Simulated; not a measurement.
# Al2H4S at 11 levels of theory: results, times and hardware

Al2H4S (SMILES [AlH2][S][AlH2]) has 7 atoms, and is taken here as neutral and with spin multiplicity 1. A run at the CCSD(T)/def2-TZVPP level (182 basis functions) took 18 s, on 2 threads of an Arm Neoverse V2. Every run below took under a minute.

Neighbour distances: Al–S 2.18 Å, Al–H 1.58 Å. Single points, run with an electronic-structure code. Each run used 2 threads of an Arm Neoverse V2.

| Method | Basis | Energy (hartree) | Correlation energy (hartree) | HOMO–LUMO gap (eV) | Dipole (D) | Wall time | Notes |
| --- | --- | --- | --- | --- | --- | --- | --- |
| LDA | def2-TZVPP (182 functions) | −882.01510 | – | 4.47 | – | 1.1 s |  |
| revPBE-D4 | def2-TZVPP (182 functions) | −885.36843 | – | 4.70 | – | 1.8 s |  |
| B97M-V | def2-TZVPP (182 functions) | −885.33327 | – | 5.14 | – | 7.5 s |  |
| r²SCAN-D4 | def2-TZVPP (182 functions) | −885.45416 | – | 5.24 | 0.75 | 4.2 s | also forces |
| BHLYP-D4 | def2-TZVPP (182 functions) | −885.54863 | – | 8.23 | – | 2.4 s |  |
| HSE06-D4 | def2-TZVPP (182 functions) | −885.14736 | – | 5.75 | – | 2.5 s |  |
| PBE0-D4 | def2-TZVPP (182 functions) | −885.16762 | – | 6.51 | – | 2.4 s |  |
| PBE-QIDH | def2-TZVPP (182 functions) | −884.90264 | – | – | – | 3.9 s | 15 frozen orbitals |
| MP2 | def2-QZVPP (330 functions) | −884.18049 | −0.36444 | – | – | 11 s | 15 frozen orbitals |
| RPA@PBE | def2-TZVPP (182 functions) | −884.39388 | −0.64598 | – | – | 3.4 s | 15 frozen orbitals |
| CCSD(T) | def2-TZVPP (182 functions) | −884.18687 | −0.39619 | – | – | 18 s | 15 frozen orbitals |

At the same numerical settings on the same kind of machine, PBE-QIDH/def2-TZVPP took about 3.7 times as long as LDA/def2-TZVPP, RPA@PBE/def2-TZVPP about 3.2 times and CCSD(T)/def2-TZVPP about 17 times. No ratio to LDA/def2-TZVPP is drawn for r²SCAN-D4/def2-TZVPP or MP2/def2-QZVPP, since the runs differ in settings.

The CCSD(T)/def2-TZVPP run was launched with `dft run in.yaml --threads 2 --pin off --events-out ev --progress --plain --max-ram 4352MiB`.

Times are wall-clock times, each measured once on a host shared with other jobs, which makes it rough. The times of the program are those of a development build of December 2026. Unless noted, its times include a search for a lower state from other starts. The results hold for the settings shown, and need not be converged.
